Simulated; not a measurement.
# CH4BeSeSi at 3 levels of theory: results, times and hardware

CH4BeSeSi has 8 atoms, and is taken here as neutral and with spin multiplicity 1. A run at the CCSD(T)/def2-TZVP level (159 basis functions) took 44 s, on 2 threads of an Arm Neoverse V1.

Neighbour distances include: Si–Se 2.35 Å, Be–Se 2.02 Å, Si–C 1.90 Å, Be–Si 2.31 Å. Single points, computed with an electronic-structure code. Hardware for each run: 2 threads of an Arm Neoverse V1.
- PBE0 (def2-TZVPD, 195 functions; also forces): 7.5 s; energy −2745.90467 hartree, HOMO–LUMO gap 5.51 eV, dipole 1.99 D
- CCSD(T) (def2-TZVP, 159 functions; 15 frozen orbitals): 44 s; energy −2744.36824 hartree, correlation energy −0.67920 hartree

No ratio is drawn from the two times, since the runs differ in settings.

Another geometry was used too. Neighbour distances include: Si–Se 2.32 Å, Be–Se 2.02 Å, Si–C 1.92 Å, Be–Si 2.38 Å. Single point, run with an electronic-structure code. Settings: def2-SVP (93 functions); no search from other starts. r²SCAN-D4 took 1.9 s on 2 threads of an Arm Neoverse V1. Result: energy −2745.85738 hartree.

The CCSD(T)/def2-TZVP run was launched with `dft run input.yaml --threads 2 --pin off --max-ram 4350MiB --events-out events.jsonl --progress --plain --runs-dir runs`.

Times are wall-clock times, each measured once on a shared host, where other jobs can slow it. The program was a development build of December 2026, and later builds may differ in speed. Unless noted, its times include a search for a lower state from other starts. Results belong to these settings; their convergence is not shown here.
